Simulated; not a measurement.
# How long does CCSD(T) take for C6H6OS?

C6H6OS (SMILES Cc1csc(C=O)c1) has 14 atoms, and is taken here as neutral and with spin multiplicity 1. A run at the CCSD(T)/def2-SVP level (146 basis functions) needed 40 s, on 2 threads of an Intel Xeon Platinum 8488C (Sapphire Rapids). Every run below took under a minute.

Neighbour distances: C–S 1.72 to 1.74 Å, C–O 1.21 Å, C–C 1.38 to 1.50 Å, C–H 1.09 to 1.12 Å. Single points, run with an electronic-structure code. Hardware for each run: 2 threads of an Intel Xeon Platinum 8488C (Sapphire Rapids).
- MP2 (def2-TZVPP, 343 functions; 12 frozen orbitals): 17 s; energy −704.56661 hartree, correlation energy −1.36427 hartree
- CCSD(T) (def2-SVP, 146 functions; 12 frozen orbitals): 40 s; energy −703.91769 hartree, correlation energy −1.20087 hartree

No ratio is drawn from the two times, since the runs differ in settings.

Another geometry was used too. Neighbour distances: C–S 1.71 to 1.74 Å, C–O 1.21 Å, C–C 1.37 to 1.49 Å, C–H 1.07 to 1.11 Å. Single point, run with an electronic-structure code. Settings: def2-SVP (146 functions); no search from other starts. r²SCAN-D4 took 2.3 s on 2 threads of an Intel Xeon Platinum 8488C (Sapphire Rapids). Result: energy −705.10415 hartree, HOMO–LUMO gap 3.44 eV.

The CCSD(T)/def2-SVP run was launched with `dft run input.yaml --threads 2 --pin off --max-ram 5220MiB --events-out events.jsonl --progress --plain --runs-dir runs`.

Times are wall-clock times, each measured once on a host shared with other jobs, which makes it rough. The times of the program are those of a development build of December 2026. Unless noted, its times include a search for a lower state from other starts. Results belong to these settings; their convergence is not shown here.
